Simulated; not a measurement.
The cost of calculations on Ga3Sb

The system is a crystal of composition Ga3Sb. A run at the r²SCAN level (4 atoms, 8×8×8 k mesh) needed 31 s, on 1 thread of an Intel Xeon Platinum 8259CL (Cascade Lake). Every run below took under five minutes.

Starting cell: 4 atoms, space group P4/mmm, edges of 4.150, 4.150 and 5.038 Å, angles of 90°, 21.70 Å³ per atom. Relaxation of cell and atoms, computed with an electronic-structure code. Further output: fields on a grid. Settings: plane waves to 420 eV with PAW; an 8×8×8 k mesh; no spin polarisation. PBE took 2.1 min on 1 thread of an Intel Xeon Platinum 8259CL (Cascade Lake). Result: relaxed volume 22.03 Å³/atom, no gap.

Another cell: 4 atoms, space group P4/mmm, edges of 4.280, 4.280 and 4.811 Å, angles of 90°, 22.03 Å³ per atom. Single point with forces and stress, run with an electronic-structure code. Settings: plane waves to 500 eV with PAW; an 8×8×8 k mesh; no spin polarisation. r²SCAN took 31 s on 1 thread of an Intel Xeon Platinum 8259CL (Cascade Lake). Result: no gap, pressure −1.7 GPa.

The r²SCAN run was launched with:
    dft run input.yaml --threads 1 --pin off --max-ram 2560MiB --backend cpu --events-out ev --progress --plain --runs-dir out

Each time is the wall time of a single run on a host shared with other jobs, which makes it rough. The times of the program are those of a development build of December 2026. The results hold for the settings shown, and need not be converged.
